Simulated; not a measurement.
# What HF and r²SCAN cost for C6H6S

C6H6S (SMILES C#CC=CC(C)=S) has 13 atoms, and is taken here as neutral and with spin multiplicity 1. A run at the r²SCAN-D4/def2-SVP level (132 basis functions) took 1.7 s, on 4 threads of an Arm Neoverse V1.

Neighbour distances: C–S 1.64 Å, C–C 1.20 to 1.49 Å, C–H 1.05 to 1.09 Å. Single points, computed with an electronic-structure code. Each run used 4 threads of an Arm Neoverse V1.

| Method | Basis | Energy (hartree) | Wall time | Notes |
| --- | --- | --- | --- | --- |
| r²SCAN-D4 | def2-SVP (132 functions) | −629.87549 | 1.7 s | no search from other starts |
| HF | STO-3G (45 functions) | −620.92680 | 0.16 s |  |

No cost ratio is given, since the runs differ in settings.

The r²SCAN-D4/def2-SVP run was launched with `dft run input.yaml --threads 4 --pin off --max-ram 7830MiB --events-out events.jsonl --progress --plain --runs-dir runs`.

Times are wall-clock times, each measured once on a shared host, where other jobs can slow it. The times of the program are those of a development build of December 2026. Unless noted, its times include a search for a lower state from other starts. The results hold for the settings shown, and need not be converged.
